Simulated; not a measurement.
# GaN2H5S at 2 levels of theory: results, times and hardware

GaN2H5S (SMILES [NH2][Ga]([NH2])[SH]) has 9 atoms, and is taken here as neutral and with spin multiplicity 3, which need not be its ground state. A run at the ωB97M-V/def2-mTZVPP level (136 basis functions) finished in 79 s, on 4 threads of an Arm Neoverse V2. Every run below took under five minutes.

Neighbour distances: Ga–S 2.20 Å, Ga–N 1.81 to 1.82 Å, S–H 1.34 Å, N–H 1.01 Å. Single points, computed with an electronic-structure code. Settings: unrestricted. Each one ran with 4 threads of an Arm Neoverse V2.

| Method | Basis | Energy (hartree) | Dipole (D) | Wall time | Notes |
| --- | --- | --- | --- | --- | --- |
| r²SCAN0 | 6-31G* (88 functions) | −2434.99126 | 3.73 | 43 s | also forces |
| ωB97M-V | def2-mTZVPP (136 functions) | −2435.30456 | – | 79 s |  |

No ratio is drawn from the two times, since the runs differ in settings.

The ωB97M-V/def2-mTZVPP run was launched with `dft run in.yaml --threads 4 --pin off --events-out ev --progress --plain --max-ram 10444MiB`.

Times are wall-clock times, each measured once on a shared host, where other jobs can slow it. The times of the program are those of a development build of December 2026. Unless noted, its times include a search for a lower state from other starts. The results hold for the settings shown, and need not be converged.
